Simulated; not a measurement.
# Cs3I4 at 7 levels of theory: results, times and hardware

Cs3I4 has 7 atoms, and is taken here as neutral and with spin multiplicity 2. A run at the RPA@PBE/def2-TZVP level (287 basis functions) took 30 s, on 4 threads of an Intel Xeon 6975P-C (Granite Rapids), building on an earlier run. Every run below took under a minute.

Neighbour distances: Cs–Cs 4.62 to 5.65 Å, Cs–I 3.57 to 4.20 Å, I–I 3.27 Å. Single points, run with an electronic-structure code. Settings: def2-TZVP (287 functions); unrestricted; no search from other starts; core potential; started from an earlier run. Each run used 4 threads of an Intel Xeon 6975P-C (Granite Rapids).

| Method | Energy (hartree) | Correlation energy (hartree) | Dipole (D) | Wall time | Notes |
| --- | --- | --- | --- | --- | --- |
| PBE-D4 | −1251.64090 | – | 9.93 | 18 s | also forces |
| revPBE-D4 | −1251.92378 | – | – | 17 s |  |
| r²SCAN-D4 | −1252.17442 | – | – | 15 s |  |
| PBE0-D4 | −1251.73080 | – | – | 16 s |  |
| r²SCANh-D4 | −1252.11505 | – | – | 22 s |  |
| MP2 | −1248.91916 | −2.31854 | – | 19 s | 16 frozen orbitals |
| RPA@PBE | −1249.49437 | −2.94588 | – | 30 s | 16 frozen orbitals |

No ratio to PBE-D4 is drawn for the higher levels, since the runs differ in settings.

The RPA@PBE run was launched with `dft run in.yaml --threads 4 --pin off --events-out ev --progress --plain --max-ram 4787MiB`.

Each time is the wall time of a single run on a shared host, where other jobs can slow it. The program was a development build of December 2026, and later builds may differ in speed. Results belong to these settings; their convergence is not shown here.
